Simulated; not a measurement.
What r²SCAN and CCSD(T) cost for LiSiNHF

LiSiNHF (SMILES [Li][NH+]=[Si]F) has 5 atoms, and is taken here with a charge of +1 and with spin multiplicity 2. A run at the CCSD(T)/def2-TZVP level (119 basis functions) finished in 88 s, on 1 thread of an Intel Xeon at 2.5 GHz (Skylake/Cascade Lake).

Neighbour distances: Si–F 1.62 Å, Si–N 1.65 Å, Li–N 1.91 Å, N–H 1.04 Å. Single points, run with an electronic-structure code. Settings: unrestricted. Hardware for each run: 1 thread of an Intel Xeon at 2.5 GHz (Skylake/Cascade Lake).

Method   Basis                       Energy (hartree)  Correlation energy (hartree)  Wall time  Notes
PBE0     def2-TZVPD (146 functions)  −451.80665        –                             15 s       also forces
CCSD(T)  def2-TZVP (119 functions)   −451.38775        −0.60808                      88 s       7 frozen orbitals

No cost ratio is given, since the runs differ in settings.

Another geometry was used too. Neighbour distances: Si–F 1.59 Å, Si–N 1.63 Å, Li–N 1.90 Å, N–H 1.02 Å. Single point, run with an electronic-structure code. Settings: def2-SVP (60 functions); unrestricted; no search from other starts. r²SCAN-D4 took 5.1 s on 1 thread of an Intel Xeon at 2.5 GHz (Skylake/Cascade Lake). Result: energy −451.69628 hartree.

The CCSD(T)/def2-TZVP run was launched with:
    dft run input.yaml --threads 1 --pin off --max-ram 2610MiB --events-out events.jsonl --progress --plain --runs-dir runs

Each time is the wall time of a single run on a shared host, where other jobs can slow it. The times of the program are those of a development build of December 2026. Unless noted, its times include a search for a lower state from other starts. Results belong to these settings; their convergence is not shown here.
